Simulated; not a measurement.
# CH6AlSSi at 2 levels of theory: results, times and hardware

CH6AlSSi (SMILES C[SiH]=[S+][AlH2]) has 10 atoms, and is taken here with a charge of +1 and with spin multiplicity 1. A run at the r²SCAN-D4/def2-SVP level (98 basis functions) took 1.7 s, on 2 threads of an Arm Neoverse V1. Every run below took under ten seconds.

Neighbour distances include: Si–S 2.09 Å, Al–S 2.25 Å, Si–C 1.88 Å, Si–H 1.45 Å. Single points, computed with an electronic-structure code. Each run used 2 threads of an Arm Neoverse V1.

| Method | Basis | Energy (hartree) | Wall time | Notes |
| --- | --- | --- | --- | --- |
| r²SCAN-D4 | def2-SVP (98 functions) | −971.16894 | 1.7 s | no search from other starts |
| HF | STO-3G (38 functions) | −958.58823 | 0.16 s |  |

No ratio is drawn from the two times, since the runs differ in settings.

The r²SCAN-D4/def2-SVP run was launched with `dft run input.yaml --threads 2 --pin off --max-ram 4350MiB --events-out events.jsonl --progress --plain --runs-dir runs`.

Each time is the wall time of a single run on a host shared with other jobs, which makes it rough. The times of the program are those of a development build of December 2026. Unless noted, its times include a search for a lower state from other starts. The results hold for the settings shown, and need not be converged.
